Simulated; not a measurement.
What r²SCAN and PBE0 cost for CFLiSi

CFLiSi (SMILES F[Si]1=[C+][Li-]1) has 4 atoms, and is taken here as neutral and with spin multiplicity 3, which need not be its ground state. A run at the PBE0/def2-TZVPD level (137 basis functions) needed 6.6 s, on 2 threads of an Arm Neoverse V2. Every run below took under ten seconds.

Neighbour distances: Si–F 1.61 Å, Si–C 1.67 Å, Li–Si 2.76 Å, Li–C 1.93 Å. Single point, run with an electronic-structure code. Settings: def2-TZVPD (137 functions); unrestricted. PBE0 took 6.6 s on 2 threads of an Arm Neoverse V2. Result: energy −434.61422 hartree.

Another geometry was used too. Neighbour distances: Si–F 1.63 Å, Si–C 1.71 Å, Li–Si 2.81 Å, Li–C 1.91 Å. Single point, run with an electronic-structure code. Settings: def2-SVP (55 functions); unrestricted; no search from other starts. r²SCAN-D4 took 1.7 s on 2 threads of an Arm Neoverse V2. Result: energy −434.51259 hartree.

The PBE0/def2-TZVPD run was launched with:
    dft run input.yaml --threads 2 --pin off --max-ram 4350MiB --events-out events.jsonl --progress --plain --runs-dir runs

Each time is the wall time of a single run on a host shared with other jobs, which makes it rough. The times of the program are those of a development build of December 2026. Unless noted, its times include a search for a lower state from other starts. The results hold for the settings shown, and need not be converged.
